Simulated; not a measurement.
What HF and r²SCAN cost for C2H8BGaS

C2H8BGaS has 13 atoms, and is taken here as neutral and with spin multiplicity 1. A run at the r²SCAN-D4/def2-SVP level (132 basis functions) took 2.6 s, on 2 threads of an Intel Xeon 6975P-C (Granite Rapids).

Neighbour distances include: Ga–C 2.03 to 2.10 Å, C–S 1.84 Å, B–S 2.05 Å, B–C 1.63 Å. Single points, run with an electronic-structure code. Each one ran with 2 threads of an Intel Xeon 6975P-C (Granite Rapids).

Method     Basis                     Energy (hartree)  HOMO–LUMO gap (eV)  Wall time  Notes
r²SCAN-D4  def2-SVP (132 functions)  −2428.34610       4.19                2.6 s      no search from other starts
HF         STO-3G (50 functions)     −2397.88276       –                   0.85 s

No cost ratio is given, since the runs differ in settings.

The r²SCAN-D4/def2-SVP run was launched with:
    dft run input.yaml --threads 2 --pin off --max-ram 5220MiB --events-out events.jsonl --progress --plain --runs-dir runs

Each time is the wall time of a single run on a host shared with other jobs, which makes it rough. The times of the program are those of a development build of December 2026. Unless noted, its times include a search for a lower state from other starts. Results belong to these settings; their convergence is not shown here.
